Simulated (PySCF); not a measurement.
# What CAM-B3LYP and PBE0 cost for C7H10F2O

C7H10F2O (SMILES FC(F)OC1CC2(CC2)C1) has 20 atoms, and is taken here as neutral and with spin multiplicity 1. An NMR calculation at the PBE0/pcSseg-1 level (220 basis functions) took 34 s in PySCF, on 1 thread of an AMD EPYC 7R13 (Zen 3). Every run below took under five minutes.

Neighbour distances: C–F 1.36 Å, C–O 1.33 to 1.44 Å, C–C 1.49 to 1.54 Å, C–H 1.08 to 1.10 Å. NMR calculation with field gradients, run with PySCF 2.14.0 (with in-house routines). Settings: 6-31G* (160 functions); density fitting. CAM-B3LYP took 98 s on 1 thread of an Intel Xeon at 2.5 GHz. Result: mean C shielding 153.2 ppm, mean H shielding 30.11 ppm, HOMO–LUMO gap 12.46 eV.

Another geometry was used too. Neighbour distances: C–F 1.33 to 1.36 Å, C–O 1.35 to 1.41 Å, C–C 1.49 to 1.54 Å, C–H 1.09 to 1.11 Å. NMR calculation, run with PySCF 2.14.0 (with in-house routines). Settings: pcSseg-1 (220 functions); density fitting; continuum solvent, water. PBE0 took 34 s on 1 thread of an AMD EPYC 7R13 (Zen 3). Result: mean C shielding 140.7 ppm, mean H shielding 29.10 ppm, HOMO–LUMO gap 9.27 eV.

Times are wall-clock times, each measured once on a shared host, where other jobs can slow it. The results hold for the settings shown, and need not be converged.
